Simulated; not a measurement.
# Li32NF31: results and run times by method

The system is a supercell of composition Li32NF31 with a charge of −1 per cell. A run at the HSE06 level (64 atoms, 1×1×1 shifted k mesh) finished in 3.9 min, on 7 threads of an Arm Neoverse V2. Every run below took under five minutes.

Cell: 64 atoms, edges of 8.015 Å, angles of 90°, 8.05 Å³ per atom. Single point with forces, populations and analysis of states, run with an electronic-structure code. Settings: plane waves to 420 eV with PAW; a 1×1×1 shifted k mesh; spin-polarised; symmetry off. HSE06 took 3.9 min on 7 threads of an Arm Neoverse V2. Result: gap 3.02 eV, largest force 0.043 eV/Å, net moment 1.00 μB.

Starting cell: 64 atoms, edges of 8.015 Å, angles of 90°, 8.05 Å³ per atom. Its atoms' positions may differ from those above. Relaxation of the atoms, computed with an electronic-structure code. Further output: populations. Settings: plane waves to 420 eV with PAW; a 1×1×1 shifted k mesh; spin-polarised; symmetry off. PBEsol took 69 s on 7 threads of an Arm Neoverse V2. Result: gap 0.65 eV, net moment 1.00 μB.

The HSE06 run was launched with `dft run in.yaml --threads 7 --pin off --max-ram 13300MiB --runs-dir r --events-out ev --progress --plain`.

Each time is the wall time of a single run on a host shared with other jobs, which makes it rough. The program was a development build of December 2026, and later builds may differ in speed. With spin, its times can include a search for a lower state. Gaps lie between the cell's highest filled and lowest empty level on the k mesh. The 1×1×1 mesh is coarse, and a denser one would cost more. Results belong to these settings; their convergence is not shown here.
